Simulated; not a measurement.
# CH4O4 at 12 levels of theory: results, times and hardware

CH4O4 has 9 atoms, and is taken here as neutral and with spin multiplicity 1. A run at the CCSD(T)/def2-TZVPP level (211 basis functions) took 2.4 min, on 4 threads of an Arm Neoverse N1. Every run below took under five minutes.

Neighbour distances: C–O 1.21 to 1.33 Å, O–H 0.96 to 0.99 Å. No bond of normal length joins CH2O3 and H2O, which come within 1.70 Å. The geometry need not be a minimum. Single points, computed with an electronic-structure code. Each run used 4 threads of an Arm Neoverse N1.

| Method | Basis | Energy (hartree) | Correlation energy (hartree) | HOMO–LUMO gap (eV) | Wall time | Notes |
| --- | --- | --- | --- | --- | --- | --- |
| BLYP-D4 | def2-TZVPP (211 functions) | −341.56435 | – | – | 2.1 s |  |
| PBE-D4 | def2-TZVPP (211 functions) | −341.25981 | – | – | 2.1 s |  |
| B97M-V | def2-TZVPP (211 functions) | −341.51604 | – | – | 8.5 s |  |
| r²SCAN-D4 | def2-TZVPP (211 functions) | −341.44687 | – | – | 4.3 s |  |
| HF | STO-3G (29 functions) | −335.05193 | – | – | 0.15 s |  |
| B3LYP-D4 | def2-TZVPP (211 functions) | −341.62066 | – | – | 3.0 s |  |
| PBE0-D4 | def2-TZVPP (211 functions) | −341.25284 | – | 9.41 | 2.9 s |  |
| ωB97M-V | def2-TZVPP (211 functions) | −341.51046 | – | – | 8.5 s |  |
| PBE-QIDH | def2-TZVPP (211 functions) | −341.20156 | – | – | 5.5 s | 5 frozen orbitals |
| MP2 | def2-QZVPP (405 functions) | −341.07623 | −1.21337 | – | 20 s | 5 frozen orbitals |
| RPA@PBE | def2-TZVPP (211 functions) | −341.48635 | −1.70197 | – | 5.5 s | 5 frozen orbitals |
| CCSD(T) | def2-TZVPP (211 functions) | −341.02114 | −1.17371 | – | 2.4 min | 5 frozen orbitals |

At the same numerical settings on the same kind of machine, PBE-QIDH/def2-TZVPP took about 2.7 times as long as PBE-D4/def2-TZVPP, RPA@PBE/def2-TZVPP about 2.7 times and CCSD(T)/def2-TZVPP about 69 times. No ratio to PBE-D4/def2-TZVPP is drawn for MP2/def2-QZVPP, since the runs differ in settings.

The CCSD(T)/def2-TZVPP run was launched with `dft run in.yaml --threads 4 --pin off --events-out ev --progress --plain --max-ram 9574MiB`.

Times are wall-clock times, each measured once on a shared host, where other jobs can slow it. The times of the program are those of a development build of December 2026. Unless noted, its times include a search for a lower state from other starts. The results hold for the settings shown, and need not be converged.
